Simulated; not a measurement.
# BSi2H3O2: results and run times by method

BSi2H3O2 (SMILES [BH-]1=[O+][Si-]=[O+][SiH2]1) has 8 atoms, and is taken here as neutral and with spin multiplicity 1. A run at the CCSD(T)/def2-SVP level (93 basis functions) finished in 5.1 s, on 1 thread of an Intel Xeon 6975P-C (Granite Rapids).

Neighbour distances include: Si–O 1.67 to 1.75 Å, B–Si 2.04 Å, B–O 1.36 Å, Si–H 1.49 Å. Single points, run with an electronic-structure code. Each one ran with 1 thread of an Intel Xeon 6975P-C (Granite Rapids).
- PBE0 (def2-TZVPD, 230 functions; also forces): 8.1 s; energy −755.86110 hartree, HOMO–LUMO gap 5.43 eV, dipole 0.57 D
- MP2 (def2-TZVPP, 219 functions; 13 frozen orbitals): 5.1 s; energy −755.02473 hartree, correlation energy −0.77175 hartree
- CCSD(T) (def2-SVP, 93 functions; 13 frozen orbitals): 5.1 s; energy −754.49309 hartree, correlation energy −0.67178 hartree

No ratio to PBE0/def2-TZVPD is drawn for MP2/def2-TZVPP or CCSD(T)/def2-SVP, since the runs differ in settings.

Another geometry was used too. Neighbour distances include: Si–O 1.63 to 1.68 Å, B–Si 1.98 Å, B–O 1.34 Å, Si–H 1.47 Å. Single point, run with an electronic-structure code. Settings: def2-SVP (93 functions); no search from other starts. r²SCAN-D4 took 1.5 s on 1 thread of an Intel Xeon 6975P-C (Granite Rapids). Result: energy −755.72536 hartree, HOMO–LUMO gap 3.81 eV.

The CCSD(T)/def2-SVP run was launched with `dft run input.yaml --threads 1 --pin off --max-ram 2610MiB --events-out events.jsonl --progress --plain --runs-dir runs`.

Times are wall-clock times, each measured once on a shared host, where other jobs can slow it. The times of the program are those of a development build of December 2026. Unless noted, its times include a search for a lower state from other starts. Results belong to these settings; their convergence is not shown here.
